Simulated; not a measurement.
Timings for CH4FSi: HF and r²SCAN

CH4FSi has 7 atoms, and is taken here with a charge of −1 and with spin multiplicity 1. A run at the r²SCAN-D4/def2-SVPD level (99 basis functions) needed 1.1 s, on 1 thread of an Intel Xeon 6975P-C (Granite Rapids). Every run below took under ten seconds.

Neighbour distances: C–F 1.45 Å, Si–H 1.48 to 1.51 Å, C–H 1.11 Å. No bond of normal length joins CH2F and SiH2, which come within 2.25 Å. Single points, run with an electronic-structure code. Each run used 1 thread of an Intel Xeon 6975P-C (Granite Rapids).

Method     Basis                     Energy (hartree)  Wall time  Notes
r²SCAN-D4  def2-SVPD (99 functions)  −429.45314        1.1 s      no search from other starts
HF         STO-3G (23 functions)     −423.01492        0.08 s

No ratio is drawn from the two times, since the runs differ in settings.

The r²SCAN-D4/def2-SVPD run was launched with:
    dft run input.yaml --threads 1 --pin off --max-ram 2610MiB --events-out events.jsonl --progress --plain --runs-dir runs

Each time is the wall time of a single run on a host shared with other jobs, which makes it rough. The times of the program are those of a development build of December 2026. Unless noted, its times include a search for a lower state from other starts. The results hold for the settings shown, and need not be converged.
